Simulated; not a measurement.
# What HF and r²SCAN cost for SnSiNH3

SnSiNH3 (SMILES N=[SiH][SnH]) has 6 atoms, and is taken here as neutral and with spin multiplicity 1. A run at the r²SCAN-D4/def2-SVP level (73 basis functions) finished in 1.1 s, on 2 threads of an Arm Neoverse V1. Every run below took under ten seconds.

Neighbour distances include: Sn–Si 2.59 Å, Si–N 1.63 Å, Sn–H 1.82 Å, Si–H 1.48 Å. Single points, computed with an electronic-structure code. Each run used 2 threads of an Arm Neoverse V1.

| Method | Basis | Energy (hartree) | Wall time | Notes |
| --- | --- | --- | --- | --- |
| r²SCAN-D4 | def2-SVP (73 functions) | −560.16809 | 1.1 s | no search from other starts; core potential |
| HF | STO-3G (44 functions) | −6304.24394 | 0.30 s |  |

No cost ratio is given, since the runs differ in settings.

The r²SCAN-D4/def2-SVP run was launched with `dft run input.yaml --threads 2 --pin off --max-ram 4350MiB --events-out events.jsonl --progress --plain --runs-dir runs`.

Each time is the wall time of a single run on a shared host, where other jobs can slow it. The program was a development build of December 2026, and later builds may differ in speed. Unless noted, its times include a search for a lower state from other starts. Results belong to these settings; their convergence is not shown here.
